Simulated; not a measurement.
CFMgSi: results and run times by method

CFMgSi (SMILES [F][Mg][C]#[Si-]) has 4 atoms, and is taken here with a charge of −1 and with spin multiplicity 1. A run at the CCSD(T)/def2-TZVPPD level (160 basis functions) took 16 s, on 2 threads of an Arm Neoverse V1. Every run below took under a minute.

Neighbour distances: Mg–F 1.82 Å, Si–C 1.69 Å, Mg–C 1.98 Å. Single points, run with an electronic-structure code. Each run used 2 threads of an Arm Neoverse V1.

Method   Basis                        Energy (hartree)  Correlation energy (hartree)  HOMO–LUMO gap (eV)  Wall time  Notes
PBE0     def2-TZVPD (155 functions)   −627.24250        –                             3.91                2.6 s      also forces
CCSD(T)  def2-TZVPPD (160 functions)  −626.68952        −0.78009                      –                   16 s       8 frozen orbitals

No cost ratio is given, since the runs differ in settings.

The CCSD(T)/def2-TZVPPD run was launched with:
    dft run input.yaml --threads 2 --pin off --max-ram 4350MiB --events-out events.jsonl --progress --plain --runs-dir runs

Times are wall-clock times, each measured once on a shared host, where other jobs can slow it. The program was a development build of December 2026, and later builds may differ in speed. Unless noted, its times include a search for a lower state from other starts. The results hold for the settings shown, and need not be converged.
